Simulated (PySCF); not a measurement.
# What B97-D and B3LYP cost for C4H4FNO2

C4H4FNO2 (SMILES N#CC1COC(F)O1) has 12 atoms, and is taken here as neutral and with spin multiplicity 1. A run at the B3LYP/def2-TZVP level (272 basis functions) needed 29 s in PySCF, on 1 thread of an Intel Xeon at 2.7 GHz. Every run below took under a minute.

Neighbour distances include: C–F 1.36 Å, C–O 1.37 to 1.41 Å, C–N 1.16 Å, C–C 1.46 to 1.55 Å. Single points, run with PySCF 2.14.0 (with in-house routines). Settings: density fitting. Each run used 1 thread of an Intel Xeon at 2.7 GHz.

| Method | Basis | Energy (hartree) | HOMO–LUMO gap (eV) | Dipole (D) | Wall time | Notes |
| --- | --- | --- | --- | --- | --- | --- |
| B97-D | cc-pVDZ (132 functions) | −459.56882 | 5.99 | 3.92 | 7.6 s | continuum solvent, cyclohexane |
| B3LYP | def2-TZVP (272 functions) | −460.03579 | 8.02 | 4.67 | 29 s | continuum solvent, chloroform |

No cost ratio is given, since the runs differ in settings.

Each time is the wall time of a single run on a shared host, where other jobs can slow it. Results belong to these settings; their convergence is not shown here.
